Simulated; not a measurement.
Hf2Se4: results and run times by method

Hf2Se4 has 6 atoms, and is taken here as neutral and with spin multiplicity 1. A run at the MP2/def2-TZVP level (272 basis functions) finished in 25 s, on 4 threads of an Arm Neoverse V2, building on an earlier run. Every run below took under a minute.

Neighbour distances: Hf–Hf 3.52 Å, Hf–Se 2.51 to 2.59 Å, Se–Se 2.46 Å. Single points, computed with an electronic-structure code. Settings: def2-TZVP (272 functions); no search from other starts; core potential; started from an earlier run. Each run used 4 threads of an Arm Neoverse V2.

Method     Energy (hartree)  Correlation energy (hartree)  HOMO–LUMO gap (eV)  Dipole (D)  Wall time  Notes
PBE-D4     −9701.09748       –                             0.38                2.97        7.5 s      also forces
r²SCAN-D4  −9702.47487       –                             0.56                –           15 s
HSE06-D4   −9701.33428       –                             0.99                –           18 s
PBE0-D4    −9701.32250       –                             1.72                –           18 s
PBE-QIDH   −9699.85774       –                             –                   –           31 s       36 frozen orbitals
MP2        −9696.17555       −1.61981                      –                   –           25 s       36 frozen orbitals

No ratio to PBE-D4 is drawn for the higher levels, since the runs differ in settings.

The MP2 run was launched with:
    dft run in.yaml --threads 4 --pin off --events-out ev --progress --plain --max-ram 4787MiB

Each time is the wall time of a single run on a host shared with other jobs, which makes it rough. The times of the program are those of a development build of December 2026. The results hold for the settings shown, and need not be converged.
